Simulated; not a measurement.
# What PBE and HSE06 cost for Hf32CO62

The system is a supercell of composition Hf32CO62 with a charge of +1 per cell. A run at the HSE06 level (95 atoms, 1×1×1 k mesh) needed 82 s, on one NVIDIA H100 GPU and 4 threads of an AMD EPYC 7R13 (Zen 3), building on an earlier run. Every run below took under five minutes.

Cell: 95 atoms, edges of 10.323, 10.425 and 10.705 Å, angles of 90°, 99.7° and 90°, 11.96 Å³ per atom. Single points with forces, run with an electronic-structure code. Settings: a 1×1×1 k mesh; spin-polarised; total moment held. Each run used one NVIDIA H100 GPU and 4 threads of an AMD EPYC 7R13 (Zen 3).
- PBE (plane waves to 420 eV with PAW (an earlier set); started from an earlier run): 3.8 s; gap 1.23 eV, largest force 0.032 eV/Å, net moment 1.00 μB
- r²SCAN (plane waves to 500 eV with PAW (an earlier set)): 6.3 s; gap 1.89 eV, largest force 0.252 eV/Å, net moment 1.00 μB
- HSE06 (plane waves to 420 eV with PAW (an earlier set); started from an earlier run; also populations, field gradients and analysis of states): 82 s; gap 2.69 eV, largest force 0.378 eV/Å, net moment 1.00 μB

No ratio to PBE is drawn for r²SCAN or HSE06, since the runs differ in settings. From PBE to HSE06 the gap goes from 1.23 to 2.69 eV.

Each time is the wall time of a single run on a host shared with other jobs, which makes it rough. Other jobs may have used the GPU too. The program was a development build of December 2026, and later builds may differ in speed. With spin, its times can include a search for a lower state. Gaps lie between the cell's highest filled and lowest empty level on the k mesh. The results hold for the settings shown, and need not be converged.
